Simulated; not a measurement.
# The cost of calculations on CH2AlBrS

CH2AlBrS (SMILES [Br][Al]1[CH2][S]1) has 6 atoms, and is taken here as neutral and with spin multiplicity 1. A run at the CCSD(T)/def2-TZVPP level (191 basis functions) finished in 99 s, on 2 threads of an Arm Neoverse V1. Every run below took under five minutes.

Neighbour distances include: Al–Br 2.22 Å, Al–S 2.10 Å, C–S 1.93 Å, Al–C 1.90 Å. Single points, run with an electronic-structure code. Hardware for each run: 2 threads of an Arm Neoverse V1.

| Method | Basis | Energy (hartree) | Correlation energy (hartree) | HOMO–LUMO gap (eV) | Dipole (D) | Wall time | Notes |
| --- | --- | --- | --- | --- | --- | --- | --- |
| LDA | def2-TZVPP (191 functions) | −3247.84848 | – | 3.46 | – | 1.7 s |  |
| BLYP-D4 | def2-TZVPP (191 functions) | −3254.20849 | – | 3.51 | – | 3.3 s |  |
| B97M-V | def2-TZVPP (191 functions) | −3253.57065 | – | 4.16 | – | 17 s |  |
| r²SCAN-D4 | def2-TZVPP (191 functions) | −3254.10139 | – | 4.15 | 1.77 | 8.5 s | also forces |
| CAM-B3LYP-D4 | def2-TZVPP (191 functions) | −3254.30805 | – | 7.80 | – | 6.5 s |  |
| HSE06-D4 | def2-TZVPP (191 functions) | −3253.58628 | – | 4.79 | – | 6.0 s |  |
| PBE0-D4 | def2-TZVPP (191 functions) | −3253.59741 | – | 5.56 | – | 5.5 s |  |
| B2PLYP | def2-TZVPP (191 functions) | −3253.52800 | – | – | – | 8.0 s | 20 frozen orbitals |
| MP2 | def2-QZVPP (346 functions) | −3252.09970 | −1.03072 | – | – | 23 s | 20 frozen orbitals |
| RPA@PBE | def2-TZVPP (191 functions) | −3252.03647 | −1.08657 | – | – | 6.5 s | 20 frozen orbitals |
| CCSD(T) | def2-TZVPP (191 functions) | −3251.74228 | −0.74186 | – | – | 99 s | 20 frozen orbitals |

On like hardware and at like settings, B2PLYP/def2-TZVPP took about 4.7 times as long as LDA/def2-TZVPP, RPA@PBE/def2-TZVPP about 3.8 times and CCSD(T)/def2-TZVPP about 58 times. No ratio to LDA/def2-TZVPP is drawn for r²SCAN-D4/def2-TZVPP or MP2/def2-QZVPP, since the runs differ in settings.

The CCSD(T)/def2-TZVPP run was launched with `dft run in.yaml --threads 2 --pin off --events-out ev --progress --plain --max-ram 4352MiB`.

Each time is the wall time of a single run on a host shared with other jobs, which makes it rough. The times of the program are those of a development build of December 2026. Unless noted, its times include a search for a lower state from other starts. Results belong to these settings; their convergence is not shown here.
